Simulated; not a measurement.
# What PBE and r²SCAN cost for IrPt2

The system is a crystal of composition IrPt2. A run at the r²SCAN level (6 atoms, 12×12×4 k mesh) finished in 45 s, on 1 thread of an Intel Xeon Platinum 8488C (Sapphire Rapids). Every run below took under five minutes.

Cell: 6 atoms, space group P4/nmm, edges of 2.770, 2.770 and 11.936 Å, angles of 90°, 15.26 Å³ per atom. Single points with forces and stress, run with an electronic-structure code. Settings: a 12×12×4 k mesh; no spin polarisation. Hardware for each run: 1 thread of an Intel Xeon Platinum 8488C (Sapphire Rapids).

| Method | Basis | Gap (eV) | Pressure (GPa) | Largest force (eV/Å) | Wall time | Notes |
| --- | --- | --- | --- | --- | --- | --- |
| PBE | PAW, 420 eV | none | 0.0 | 0.002 | 92 s | also bands on a path, DOS, Bader charges, populations and fields on a grid |
| r²SCAN | PAW, 500 eV | none | −6.3 | 0.099 | 45 s |  |

No cost ratio is given, since the runs differ in settings.

The r²SCAN run was launched with `dft run input.yaml --threads 1 --pin off --max-ram 2560MiB --backend cpu --events-out ev --progress --plain --runs-dir out`.

Each time is the wall time of a single run on a host shared with other jobs, which makes it rough. The program was a development build of December 2026, and later builds may differ in speed. Results belong to these settings; their convergence is not shown here.
